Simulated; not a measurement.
# CH2ClNOS2 at 6 levels of theory: results, times and hardware

CH2ClNOS2 (SMILES N=CCl.O=S=S) has 8 atoms, and is taken here as neutral and with spin multiplicity 1. A run at the MP2/def2-SVPD level (160 basis functions) took 13 s, on 1 thread of an Intel Xeon at 2.7 GHz.

Neighbour distances include: S–S 1.92 Å, S–O 1.44 Å, C–Cl 1.69 Å, C–N 1.26 Å. No bond of normal length joins CH2ClN and S2O, which come within 2.29 Å. Single points, run with an electronic-structure code. Settings: def2-SVPD (160 functions). Each run used 1 thread of an Intel Xeon at 2.7 GHz.

| Method | Energy (hartree) | Correlation energy (hartree) | Wall time | Notes |
| --- | --- | --- | --- | --- |
| B97M-V | −1424.94283 | – | 24 s |  |
| HF | −1422.28716 | – | 7.8 s |  |
| B3LYP-D3(BJ)-ATM | −1425.36294 | – | 11 s |  |
| r²SCANh-D3(BJ)-ATM | −1425.11895 | – | 17 s |  |
| ωB97X-V | −1425.04721 | – | 27 s |  |
| MP2 | −1423.24151 | −0.95428 | 13 s | 18 frozen orbitals |

At the same numerical settings on the same kind of machine, ωB97X-V took about 1.1 times as long as B97M-V. No ratio to B97M-V is drawn for B3LYP-D3(BJ)-ATM or MP2, since the runs differ in settings.

The MP2 run was launched with `dft run molecule.yaml --threads 1 --pin off --max-ram 2610MiB --events-out events.jsonl --progress --plain --runs-dir runs`.

Each time is the wall time of a single run on a shared host, where other jobs can slow it. The times of the program are those of a development build of December 2026. Unless noted, its times include a search for a lower state from other starts. Results belong to these settings; their convergence is not shown here.
